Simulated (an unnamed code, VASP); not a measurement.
# Timings for W2Se: r²SCAN

The system is a crystal of composition W2Se. A run at the r²SCAN level (3 atoms, 14×14×14 k mesh) finished in 96 s in the unnamed code, on 1 thread of an Intel Xeon at 2.7 GHz.

Starting cell: 3 atoms, space group Immm, edges of 4.545 Å, angles of 141.4°, 120.1° and 73.5°, 16.54 Å³ per atom. Relaxation of cell and atoms, run with VASP 6.6.1. Settings: plane waves to 500 eV with PAW (Se, W_sv); a 14×14×14 k mesh; no spin polarisation; PBE. Result: relaxed volume 16.57 Å³/atom, no gap.

Another cell: 3 atoms, space group Immm, edges of 4.540 Å, angles of 141.3°, 119.9° and 73.8°, 16.54 Å³ per atom. Single point with forces and stress, run with the unnamed code. Settings: plane waves to 500 eV with PAW; a 14×14×14 k mesh; no spin polarisation. r²SCAN took 96 s on 1 thread of an Intel Xeon at 2.7 GHz. Result: no gap, pressure −3.4 GPa, largest force 0.016 eV/Å.

The r²SCAN run was launched with `dft run input.yaml --threads 1 --pin off --max-ram 2560MiB --backend cpu --events-out ev --progress --plain --runs-dir out`.

Times are wall-clock times, each measured once on a shared host, where other jobs can slow it. The unnamed code was a development build of December 2026, and later builds may differ in speed. Results belong to these settings; their convergence is not shown here.
